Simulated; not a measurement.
# The cost of calculations on As2H

As2H has 3 atoms, and is taken here with a charge of +1 and with spin multiplicity 5, which need not be its ground state. A run at the CCSDTQ/cc-pVDZ level (59 basis functions) took 21 s, on one NVIDIA H100 GPU and 2 threads of an AMD EPYC 7R13 (Zen 3).

Neighbour distances: As–As 2.49 Å, As–H 1.53 Å. Single points, computed with an electronic-structure code. Settings: unrestricted.

| Method | Basis | Energy (hartree) | Correlation energy (hartree) | Wall time | Hardware | Notes |
| --- | --- | --- | --- | --- | --- | --- |
| PBE | cc-pVDZ (59 functions) | −4471.20886 | – | 2.1 s | 1 thread, AMD EPYC 7R13 (Zen 3) |  |
| B97M-V | cc-pVDZ (59 functions) | −4471.04723 | – | 6.0 s | 1 thread, AMD EPYC 7R13 (Zen 3) |  |
| r²SCAN | cc-pVDZ (59 functions) | −4471.85869 | – | 3.3 s | 1 thread, AMD EPYC 7R13 (Zen 3) |  |
| HF | cc-pVDZ (59 functions) | −4468.60077 | – | 1.3 s | 1 thread, AMD EPYC 7R13 (Zen 3) |  |
| B3LYP | cc-pVDZ (59 functions) | −4471.96322 | – | 2.2 s | 1 thread, AMD EPYC 7R13 (Zen 3) |  |
| PBE0 | cc-pVDZ (59 functions) | −4471.34068 | – | 2.4 s | 1 thread, AMD EPYC 7R13 (Zen 3) |  |
| ωB97M-V | cc-pVDZ (59 functions) | −4471.63462 | – | 9.5 s | 1 thread, AMD EPYC 7R13 (Zen 3) |  |
| B2PLYP | cc-pVDZ (59 functions) | −4471.04636 | – | 2.4 s | 1 thread, AMD EPYC 7R13 (Zen 3) | 28 frozen orbitals |
| RPA@PBE | cc-pVDZ (59 functions) | −4468.84290 | −0.27014 | 2.5 s | 1 thread, AMD EPYC 7R13 (Zen 3) | 28 frozen orbitals |
| CCSD(T) | cc-pVDZ (59 functions) | −4468.77000 | −0.16924 | 3.6 s | 1 thread, AMD EPYC 7R13 (Zen 3) | 28 frozen orbitals |
| CCSD(T) | cc-pVTZ (100 functions) | −4468.95698 | −0.20952 | 22 s | 1 thread, AMD EPYC 7R13 (Zen 3) | 28 frozen orbitals; also forces |
| CCSDT(Q) | cc-pVDZ (59 functions) | −4468.77121 | −0.17044 | 12 s | 1 thread, AMD EPYC 7R13 (Zen 3) | 28 frozen orbitals |
| CCSDTQ | cc-pVDZ (59 functions) | −4468.77124 | −0.17047 | 21 s | 1 × NVIDIA H100 + 2 threads, AMD EPYC 7R13 (Zen 3) | 28 frozen orbitals |

No ratio to PBE/cc-pVDZ is drawn for the higher levels, because of different hardware or settings or searches for a lower state. CCSDTQ/cc-pVDZ lies 1.24 millihartree below CCSD(T)/cc-pVDZ.

The CCSDTQ/cc-pVDZ run was launched with `dft run in.yaml --threads 2 --pin off --events-out ev --progress --plain --max-ram 16896MiB --backend cuda --devices 0, --max-vram 18GiB`.

Each time is the wall time of a single run on a shared host, where other jobs can slow it. Other jobs may have used the GPU too. The program was a development build of December 2026, and later builds may differ in speed. Unless noted, its times include a search for a lower state from other starts. Results belong to these settings; their convergence is not shown here.
